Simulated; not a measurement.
VP at 2 levels of theory: results, times and hardware

The system is a crystal of composition VP. A relaxation of cell and atoms at the r²SCAN level (4 atoms, 18×18×8 k mesh) took 81 s, on 1 thread of an Arm Neoverse V1. Every run below took under five minutes.

Starting cell: 4 atoms, space group P6_3/mmc, edges of 3.153, 3.153 and 6.185 Å, angles of 90°, 90° and 120°, 13.31 Å³ per atom. Relaxations of cell and atoms, run with an electronic-structure code. Settings: an 18×18×8 k mesh; no spin polarisation.

Method  Basis        Relaxed volume (Å³/atom)  Gap (eV)  Wall time  Hardware
PBE     PAW, 420 eV  13.35                     none      39 s       1 thread, Arm Neoverse V2
r²SCAN  PAW, 500 eV  13.28                     none      81 s       1 thread, Arm Neoverse V1

No cost ratio is given, since the runs differ in hardware and settings.

The r²SCAN run was launched with:
    dft run input.yaml --threads 1 --pin off --max-ram 2560MiB --backend cpu --events-out ev --progress --plain --runs-dir out

Each time is the wall time of a single run on a host shared with other jobs, which makes it rough. The program was a development build of December 2026, and later builds may differ in speed. Results belong to these settings; their convergence is not shown here.
